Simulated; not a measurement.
# What PBEsol and HSE06 cost for Zn17Sn16P32

The system is a supercell of composition Zn17Sn16P32 with a charge of +2 per cell. A run at the HSE06 level (65 atoms, 1×1×1 shifted k mesh) needed 26 s, on one NVIDIA GB200 GPU and 8 threads of an Arm Neoverse V2.

Cell: 65 atoms, edges of 11.244, 11.244 and 11.281 Å, angles of 90°, 21.94 Å³ per atom. Single point with forces, populations and analysis of states, computed with an electronic-structure code. Settings: plane waves to 420 eV with PAW; a 1×1×1 shifted k mesh; no spin polarisation; symmetry off. HSE06 took 26 s on one NVIDIA GB200 GPU and 8 threads of an Arm Neoverse V2. Result: gap 1.72 eV, largest force 0.402 eV/Å.

Starting cell: 65 atoms, edges of 11.244, 11.244 and 11.281 Å, angles of 90°, 21.94 Å³ per atom. Its atoms' positions may differ from those above. Relaxation of the atoms, run with an electronic-structure code. Further output: populations. Settings: plane waves to 420 eV with PAW; a 1×1×1 shifted k mesh; no spin polarisation; symmetry off. PBEsol took 5.7 s on one NVIDIA GB200 GPU and 8 threads of an Arm Neoverse V2. Result: gap 0.92 eV.

The HSE06 run was launched with `dft run in.yaml --threads 8 --pin off --max-ram 118750MiB --runs-dir r --events-out ev --progress --plain --backend cuda --devices 0, --max-vram 170GiB`.

Each time is the wall time of a single run on a host shared with other jobs, which makes it rough. Other jobs may have used the GPU too. The program was a development build of December 2026, and later builds may differ in speed. Gaps lie between the cell's highest filled and lowest empty level on the k mesh. Results belong to these settings; their convergence is not shown here.
